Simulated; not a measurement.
# AlNHO at 2 levels of theory: results, times and hardware

AlNHO has 4 atoms, and is taken here with a charge of −1 and with spin multiplicity 1. A run at the r²SCAN-D4/def2-SVPD level (75 basis functions) took 0.78 s, on 2 threads of an Arm Neoverse V2. Every run below took under ten seconds.

Neighbour distances: Al–O 1.66 Å, Al–N 1.69 Å, Al–H 1.59 Å. Single points, computed with an electronic-structure code. Each one ran with 2 threads of an Arm Neoverse V2.
- r²SCAN-D4 (def2-SVPD, 75 functions; no search from other starts): 0.78 s; energy −372.65275 hartree
- HF (STO-3G, 20 functions): 0.06 s; energy −366.81864 hartree

No ratio is drawn from the two times, since the runs differ in settings.

The r²SCAN-D4/def2-SVPD run was launched with `dft run input.yaml --threads 2 --pin off --max-ram 4350MiB --events-out events.jsonl --progress --plain --runs-dir runs`.

Each time is the wall time of a single run on a shared host, where other jobs can slow it. The times of the program are those of a development build of December 2026. Unless noted, its times include a search for a lower state from other starts. Results belong to these settings; their convergence is not shown here.
